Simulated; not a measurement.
# C2H5GeNO at 8 levels of theory: results, times and hardware

C2H5GeNO (SMILES NC#C[O][GeH3]) has 10 atoms, and is taken here as neutral and with spin multiplicity 1. A run at the CCSD(T)/def2-TZVPP level (242 basis functions) took 2.8 min, on 4 threads of an Arm Neoverse V2. Every run below took under five minutes.

Neighbour distances include: Ge–O 1.82 Å, C–O 1.30 Å, C–N 1.36 Å, C–C 1.20 Å. Single points, run with an electronic-structure code. Each run used 4 threads of an Arm Neoverse V2.

| Method | Basis | Energy (hartree) | Correlation energy (hartree) | HOMO–LUMO gap (eV) | Dipole (D) | Wall time | Notes |
| --- | --- | --- | --- | --- | --- | --- | --- |
| PBE-D4 | def2-TZVPP (242 functions) | −2285.64459 | – | 3.46 | 2.66 | 2.1 s | also forces |
| r²SCAN-D4 | def2-TZVPP (242 functions) | −2286.07525 | – | 3.97 | 2.76 | 4.0 s | also forces |
| PBE0-D4 | def2-TZVPP (242 functions) | −2285.70231 | – | 5.55 | – | 2.4 s |  |
| ωB97M-V | def2-TZVPP (242 functions) | −2286.00518 | – | 9.58 | 2.89 | 8.5 s | also forces |
| ωB97X-V | def2-TZVPP (242 functions) | −2285.93973 | – | 9.91 | – | 6.0 s |  |
| B2PLYP | def2-TZVPP (242 functions) | −2285.67175 | – | – | – | 4.4 s | 13 frozen orbitals |
| MP2 | def2-QZVPP (467 functions) | −2284.69948 | −1.31722 | – | – | 18 s | 13 frozen orbitals |
| CCSD(T) | def2-TZVPP (242 functions) | −2284.39433 | −1.06388 | – | – | 2.8 min | 13 frozen orbitals |

With matching settings and hardware, r²SCAN-D4/def2-TZVPP took about 1.9 times as long as PBE-D4/def2-TZVPP, and ωB97M-V/def2-TZVPP about 4.1 times. No ratio to PBE-D4/def2-TZVPP is drawn for the other higher levels, since the runs differ in settings.

The CCSD(T)/def2-TZVPP run was launched with `dft run in.yaml --threads 4 --pin off --events-out ev --progress --plain --max-ram 10444MiB`.

Times are wall-clock times, each measured once on a shared host, where other jobs can slow it. The program was a development build of December 2026, and later builds may differ in speed. Unless noted, its times include a search for a lower state from other starts. Results belong to these settings; their convergence is not shown here.
